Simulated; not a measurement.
# What HF and r²SCAN cost for C4H4ClFSi

C4H4ClFSi (SMILES FC1=C[SiH2]C=C1Cl) has 11 atoms, and is taken here as neutral and with spin multiplicity 1. A run at the r²SCAN-D4/def2-SVP level (126 basis functions) took 2.1 s, on 2 threads of an Intel Xeon at 2.7 GHz. Every run below took under ten seconds.

Neighbour distances include: C–Cl 1.72 Å, Si–C 1.88 to 1.89 Å, C–F 1.34 Å, C–C 1.33 to 1.46 Å. Single points, run with an electronic-structure code. Each run used 2 threads of an Intel Xeon at 2.7 GHz.
- r²SCAN-D4 (def2-SVP, 126 functions; no search from other starts): 2.1 s; energy −1003.71222 hartree
- HF (STO-3G, 47 functions): 0.43 s; energy −990.12749 hartree

No cost ratio is given, since the runs differ in settings.

The r²SCAN-D4/def2-SVP run was launched with `dft run input.yaml --threads 2 --pin off --max-ram 4350MiB --events-out events.jsonl --progress --plain --runs-dir runs`.

Times are wall-clock times, each measured once on a host shared with other jobs, which makes it rough. The times of the program are those of a development build of December 2026. Unless noted, its times include a search for a lower state from other starts. The results hold for the settings shown, and need not be converged.
